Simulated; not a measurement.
# How long does revPBE0 take for C4H3F?

C4H3F has 8 atoms, and is taken here with a charge of −1 and with spin multiplicity 2. A run at the revPBE0-D3(BJ)/def2-SVPD level (127 basis functions) took 4.2 s, on 2 threads of an Arm Neoverse V2.

Neighbour distances: C–F 1.34 Å, C–C 1.26 to 1.31 Å, C–H 1.08 Å. Single point with forces, run with an electronic-structure code. Settings: def2-SVPD (127 functions); unrestricted; scalar-relativistic. revPBE0-D3(BJ) took 4.2 s on 2 threads of an Arm Neoverse V2. Result: energy −253.79732 hartree.

Another geometry was used too. Neighbour distances: C–F 1.40 Å, C–C 1.33 to 1.37 Å, C–H 1.14 Å. The geometry need not be a minimum. Single point, run with an electronic-structure code. Settings: pcseg-2 (192 functions); unrestricted; density fitting. PBEsol took 5.5 s on 2 threads of an Arm Neoverse V2. Result: energy −252.80422 hartree.

The revPBE0-D3(BJ)/def2-SVPD run was launched with `dft run in.yaml --threads 2 --pin off --events-out ev --progress --plain --max-ram 4352MiB`.

Times are wall-clock times, each measured once on a host shared with other jobs, which makes it rough. The program was a development build of December 2026, and later builds may differ in speed. Unless noted, its times include a search for a lower state from other starts. The results hold for the settings shown, and need not be converged.
